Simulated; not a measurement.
# What PBEsol and HSE06 cost for Al2O3

The system is a periodic cell of composition Al2O3. A run at the HSE06 level (120 atoms, 1×1×1 k mesh) needed 8.1 min, on 7 threads of an Arm Neoverse V2. Every run below took under ten minutes.

Cell: 120 atoms, space group P1, edges of 9.806, 9.806 and 13.365 Å, angles of 90°, 90° and 120°, 9.27 Å³ per atom. Single points with forces, populations and analysis of states, run with an electronic-structure code. Settings: a 1×1×1 k mesh; no spin polarisation. Hardware for each run: 7 threads of an Arm Neoverse V2.

| Method | Basis | Gap (eV) | Largest force (eV/Å) | Wall time | Notes |
| --- | --- | --- | --- | --- | --- |
| PBEsol | PAW, 420 eV | 1.64 | 11.211 | 29 s | also stress |
| r²SCAN | PAW, 500 eV | 2.26 | 11.514 | 42 s |  |
| HSE06 | PAW, 420 eV | 3.20 | 11.480 | 8.1 min |  |

No ratio to PBEsol is drawn for r²SCAN or HSE06, since the runs differ in settings. The gap is 1.56 eV wider with HSE06 than with PBEsol. The forces show that the atoms are well away from equilibrium.

The HSE06 run was launched with `dft run in.yaml --threads 7 --pin off --max-ram 26600MiB --runs-dir r --events-out ev --progress --plain`.

Each time is the wall time of a single run on a shared host, where other jobs can slow it. The program was a development build of December 2026, and later builds may differ in speed. Gaps are read on the k mesh, which can miss the band edges. The 1×1×1 mesh is coarse, and a denser one would cost more. Results belong to these settings; their convergence is not shown here.
